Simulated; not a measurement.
BGeSiH5O: results and run times by method

BGeSiH5O (SMILES O=[B][GeH2][SiH3]) has 9 atoms, and is taken here as neutral and with spin multiplicity 1. A run at the CCSD(T)/def2-SVP level (103 basis functions) finished in 7.5 s, on 2 threads of an Arm Neoverse V1. Every run below took under ten seconds.

Neighbour distances include: Ge–Si 2.41 Å, B–Ge 2.05 Å, B–O 1.22 Å, Ge–H 1.55 Å. Single points, run with an electronic-structure code. Each run used 2 threads of an Arm Neoverse V1.

Method   Basis                       Energy (hartree)  Correlation energy (hartree)  HOMO–LUMO gap (eV)  Dipole (D)  Wall time  Notes
PBE0     def2-TZVPD (219 functions)  −2469.16465       –                             7.83                3.76        8.4 s      also forces
MP2      def2-TZVPP (222 functions)  −2467.56670       −0.71021                      –                   –           4.8 s      16 frozen orbitals
CCSD(T)  def2-SVP (103 functions)    −2467.02251       −0.65218                      –                   –           7.5 s      16 frozen orbitals

No ratio to PBE0/def2-TZVPD is drawn for MP2/def2-TZVPP or CCSD(T)/def2-SVP, since the runs differ in settings.

Another geometry was used too. Neighbour distances include: Ge–Si 2.34 Å, B–Ge 1.98 Å, B–O 1.19 Å, Ge–H 1.51 Å. Single point, run with an electronic-structure code. Settings: def2-SVP (103 functions); no search from other starts. r²SCAN-D4 took 1.9 s on 2 threads of an Arm Neoverse V1. Result: energy −2469.09897 hartree.

The CCSD(T)/def2-SVP run was launched with:
    dft run input.yaml --threads 2 --pin off --max-ram 4350MiB --events-out events.jsonl --progress --plain --runs-dir runs

Each time is the wall time of a single run on a shared host, where other jobs can slow it. The program was a development build of December 2026, and later builds may differ in speed. Unless noted, its times include a search for a lower state from other starts. Results belong to these settings; their convergence is not shown here.
